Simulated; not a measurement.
# The cost of calculations on CH5KN

CH5KN (SMILES C[NH2+][K]) has 8 atoms, and is taken here with a charge of +1 and with spin multiplicity 3, which need not be its ground state. A run at the PBE0/def2-TZVPD level (155 basis functions) finished in 18 s, on 2 threads of an AMD EPYC (Zen 3). Every run below took under a minute.

Neighbour distances: K–N 2.75 Å, C–N 1.47 Å, N–H 1.02 Å, C–H 1.10 Å. Single point, run with an electronic-structure code. Settings: def2-TZVPD (155 functions); unrestricted. PBE0 took 18 s on 2 threads of an AMD EPYC (Zen 3). Result: energy −695.15775 hartree.

Another geometry was used too. Neighbour distances: K–N 2.82 Å, C–N 1.47 Å, N–H 1.02 Å, C–H 1.09 Å. Single point, run with an electronic-structure code. Settings: def2-SVP (77 functions); unrestricted; no search from other starts. r²SCAN-D4 took 7.5 s on 2 threads of an AMD EPYC (Zen 3). Result: energy −695.16334 hartree.

The PBE0/def2-TZVPD run was launched with `dft run input.yaml --threads 2 --pin off --max-ram 4350MiB --events-out events.jsonl --progress --plain --runs-dir runs`.

Times are wall-clock times, each measured once on a host shared with other jobs, which makes it rough. The times of the program are those of a development build of December 2026. Unless noted, its times include a search for a lower state from other starts. Results belong to these settings; their convergence is not shown here.
